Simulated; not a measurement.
# How long does r²SCAN take for PbSnO2?

The system is a crystal of composition PbSnO2. A run at the r²SCAN level (8 atoms, 6×6×6 k mesh) needed 44 s, on 4 threads of an AMD EPYC 7R43 (Zen 3), building on an earlier run.

Cell: 8 atoms, space group Pma2, edges of 4.653, 5.770 and 6.090 Å, angles of 90°, 20.44 Å³ per atom. Single points, run with an electronic-structure code. Settings: no spin polarisation. Hardware for each run: 4 threads of an AMD EPYC 7R43 (Zen 3).
- LDA (plane waves to 420 eV with PAW; 6×6×6 mesh; also forces, stress, bands on a path, DOS, Bader charges and populations): 2.0 min; gap 1.71 eV, pressure −6.0 GPa, largest force 0.664 eV/Å
- PBE (plane waves to 420 eV with PAW; 4×4×4 mesh; also forces and stress): 8.7 s; gap 1.95 eV, pressure 0.0 GPa, largest force 0.009 eV/Å
- r²SCAN (plane waves to 500 eV with PAW; 6×6×6 mesh; started from an earlier run; also analysis of states): 44 s; gap 2.10 eV

No ratio to PBE is drawn for r²SCAN, since the runs differ in settings.

The r²SCAN run was launched with `dft run input.yaml --threads 4 --pin off --max-ram 8192MiB --backend cpu --events-out ev --progress --plain --runs-dir out`.

Each time is the wall time of a single run on a shared host, where other jobs can slow it. The times of the program are those of a development build of December 2026. Gaps are read on the k mesh, which can miss the band edges. The results hold for the settings shown, and need not be converged.
